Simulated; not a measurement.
# What PBE and PBE0 cost for Au2I

Au2I has 3 atoms, and is taken here with a charge of −1 and with spin multiplicity 3, which need not be its ground state. A run at the PBE0-D4/def2-TZVPD level (145 basis functions) took 4.8 s, on 4 threads of an Arm Neoverse V2. Every run below took under ten seconds.

Neighbour distances: Au–Au 2.57 Å, Au–I 2.53 Å. Single points, computed with an electronic-structure code. Settings: def2-TZVPD (145 functions); unrestricted; no search from other starts; core potential. Hardware for each run: 4 threads of an Arm Neoverse V2.

| Method | Energy (hartree) | Wall time | Notes |
| --- | --- | --- | --- |
| PBE-D4 | −569.36052 | 3.0 s | started from an earlier run |
| r²SCAN-D4 | −569.51841 | 7.0 s | started from an earlier run |
| PBE0-D4 | −569.28232 | 4.8 s |  |

No ratio to PBE-D4 is drawn for r²SCAN-D4 or PBE0-D4, because of different settings or a start from an earlier run. The highest filled level lies above zero in at least one run, where the extra charge is then held only by the finite basis.

The PBE0-D4 run was launched with `dft run in.yaml --threads 4 --pin off --events-out ev --progress --plain --max-ram 3916MiB`.

Each time is the wall time of a single run on a host shared with other jobs, which makes it rough. The times of the program are those of a development build of December 2026. Results belong to these settings; their convergence is not shown here.
